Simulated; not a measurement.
# How long does HSE06 take for LaHO2?

The system is a crystal of composition LaHO2. A run at the HSE06 level (8 atoms, 4×4×2 k mesh) needed 1.9 min, on 4 threads of an Arm Neoverse N1. Every run below took under five minutes.

Cell: 8 atoms, space group P2_1/m, edges of 4.448, 3.943 and 6.425 Å, angles of 90°, 107.3° and 90°, 13.44 Å³ per atom. Single points with forces, stress and bands on a path, computed with an electronic-structure code. Settings: no spin polarisation. Each run used 4 threads of an Arm Neoverse N1.

| Method | Basis | k mesh | Gap (eV) | Pressure (GPa) | Largest force (eV/Å) | Wall time | Notes |
| --- | --- | --- | --- | --- | --- | --- | --- |
| PBE | PAW, 420 eV | 6×6×4 | 3.94 | 1.6 | 0.403 | 9.7 s |  |
| r²SCAN | PAW, 500 eV | 6×6×4 | 4.40 | 0.0 | 0.003 | 19 s | also fields on a grid |
| HSE06 | PAW, 420 eV | 4×4×2 | 5.43 | −0.8 | 0.217 | 1.9 min |  |
| PBE0 | PAW, 420 eV | 4×4×2 | 6.16 | −0.8 | 0.212 | 2.0 min |  |

No ratio to PBE is drawn for r²SCAN, HSE06 or PBE0, since the runs differ in settings.

Starting cell: 8 atoms, space group P2_1/m, edges of 4.408, 3.900 and 6.367 Å, angles of 90°, 107.2° and 90°, 13.07 Å³ per atom. Relaxation of cell and atoms, run with an electronic-structure code. Settings: plane waves to 500 eV with PAW; a 6×6×4 k mesh; no spin polarisation. r²SCAN+rVV10 took 1.9 min on 2 threads of an AMD EPYC 7R13 (Zen 3). Result: relaxed volume 13.27 Å³/atom, gap 4.34 eV.

The HSE06 run was launched with `dft run input.yaml --threads 4 --pin off --max-ram 5529MiB --backend cpu --events-out ev --progress --plain --runs-dir out`.

Times are wall-clock times, each measured once on a host shared with other jobs, which makes it rough. The program was a development build of December 2026, and later builds may differ in speed. Gaps are read on the k mesh, which can miss the band edges. The results hold for the settings shown, and need not be converged.
